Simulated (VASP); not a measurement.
# Sr2CrN3 at 2 levels of theory: results, times and hardware

The system is a periodic cell of composition Sr2CrN3. A run at the r²SCAN level (12 atoms, 4×4×3 k mesh) took 31 min in VASP, with 1 MPI rank on an AMD EPYC (Zen 5).

Cell: 12 atoms, space group P-1, edges of 5.682, 5.916 and 6.617 Å, angles of 72.7°, 68° and 64.4°, 15.30 Å³ per atom. Single point with forces and stress, run with VASP 6.6.1. Settings: plane waves to 660 eV with PAW (Cr_pv, N, Sr_sv); a 4×4×3 k mesh; no spin polarisation. r²SCAN took 31 min with 1 MPI rank on an AMD EPYC (Zen 5). Result: gap 1.01 eV, pressure 1.9 GPa, largest force 0.256 eV/Å.

The time of r²SCAN includes a first step with PBE, which took 9.3 min.

Another cell: 12 atoms, space group P-1, edges of 5.691, 5.925 and 6.627 Å, angles of 72.7°, 68° and 64.4°, 15.37 Å³ per atom. Single point with forces, stress and fields on a grid, computed with VASP 6.6.1. Settings: plane waves to 520 eV with PAW (Cr_pv, N, Sr_sv); a 4×4×3 shifted k mesh; no spin polarisation. PBE took 15 min with 1 MPI rank on an Intel Xeon Platinum 8488C (Sapphire Rapids). Result: gap 0.78 eV, pressure 3.1 GPa, largest force 0.247 eV/Å.

Each step of the r²SCAN run was launched with `mpirun -np 1 vasp_std > vasp.out`.

Each time is the wall time of a single run on a host shared with other jobs, which makes it rough. Gaps are read on the k mesh, which can miss the band edges. The results hold for the settings shown, and need not be converged.
